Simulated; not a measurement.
# What HF and r²SCAN cost for BSiPH5

BSiPH5 (SMILES [SiH]B[PH3+]) has 8 atoms, and is taken here with a charge of +1 and with spin multiplicity 1. A run at the r²SCAN-D4/def2-SVP level (75 basis functions) took 0.82 s, on 1 thread of an Intel Xeon 6975P-C (Granite Rapids). Every run below took under ten seconds.

Neighbour distances include: B–P 1.87 Å, B–Si 1.83 Å, P–H 1.38 to 1.39 Å, Si–H 1.46 Å. Single points, computed with an electronic-structure code. Each one ran with 1 thread of an Intel Xeon 6975P-C (Granite Rapids).
- r²SCAN-D4 (def2-SVP, 75 functions; no search from other starts): 0.82 s; energy −658.02606 hartree, HOMO–LUMO gap 1.51 eV
- HF (STO-3G, 28 functions): 0.10 s; energy −649.49403 hartree

No ratio is drawn from the two times, since the runs differ in settings.

The r²SCAN-D4/def2-SVP run was launched with `dft run input.yaml --threads 1 --pin off --max-ram 2610MiB --events-out events.jsonl --progress --plain --runs-dir runs`.

Each time is the wall time of a single run on a host shared with other jobs, which makes it rough. The program was a development build of December 2026, and later builds may differ in speed. Unless noted, its times include a search for a lower state from other starts. The results hold for the settings shown, and need not be converged.
